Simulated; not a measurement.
How long does CCSD(T) take for SnHOF2?

SnHOF2 (SMILES [O][SnH]([F])[F]) has 5 atoms, and is taken here as neutral and with spin multiplicity 2. A run at the CCSD(T)/def2-TZVPP level (157 basis functions) finished in 4.7 min, on 4 threads of an Arm Neoverse N1. Every run below took under five minutes.

Neighbour distances: Sn–F 1.90 Å, Sn–O 1.97 Å, Sn–H 1.69 Å. Single points, computed with an electronic-structure code. Settings: unrestricted; core potential. Hardware for each run: 4 threads of an Arm Neoverse N1.

Method        Basis                       Energy (hartree)  Correlation energy (hartree)  Dipole (D)  Wall time  Notes
LDA           def2-TZVPP (157 functions)  −487.76136        –                             –           7.0 s
BLYP-D4       def2-TZVPP (157 functions)  −489.85697        –                             –           12 s
B97M-V        def2-TZVPP (157 functions)  −489.83131        –                             –           34 s
r²SCAN-D4     def2-TZVPP (157 functions)  −489.88869        –                             3.02        29 s       also forces
CAM-B3LYP-D4  def2-TZVPP (157 functions)  −489.84332        –                             –           14 s
HSE06-D4      def2-TZVPP (157 functions)  −489.64370        –                             –           13 s
PBE0-D4       def2-TZVPP (157 functions)  −489.65672        –                             –           11 s
B2PLYP        def2-TZVPP (157 functions)  −489.56153        –                             –           19 s       7 frozen orbitals
MP2           def2-QZVPP (283 functions)  −489.11537        −1.28307                      –           52 s       7 frozen orbitals
RPA@PBE       def2-TZVPP (157 functions)  −489.24664        −1.50761                      –           14 s       7 frozen orbitals
CCSD(T)       def2-TZVPP (157 functions)  −488.85411        −1.03915                      –           4.7 min    7 frozen orbitals

No ratio to LDA/def2-TZVPP is drawn for the higher levels, because of different settings or searches for a lower state.

The CCSD(T)/def2-TZVPP run was launched with:
    dft run in.yaml --threads 4 --pin off --events-out ev --progress --plain --max-ram 10444MiB

Each time is the wall time of a single run on a shared host, where other jobs can slow it. The program was a development build of December 2026, and later builds may differ in speed. Unless noted, its times include a search for a lower state from other starts. Results belong to these settings; their convergence is not shown here.
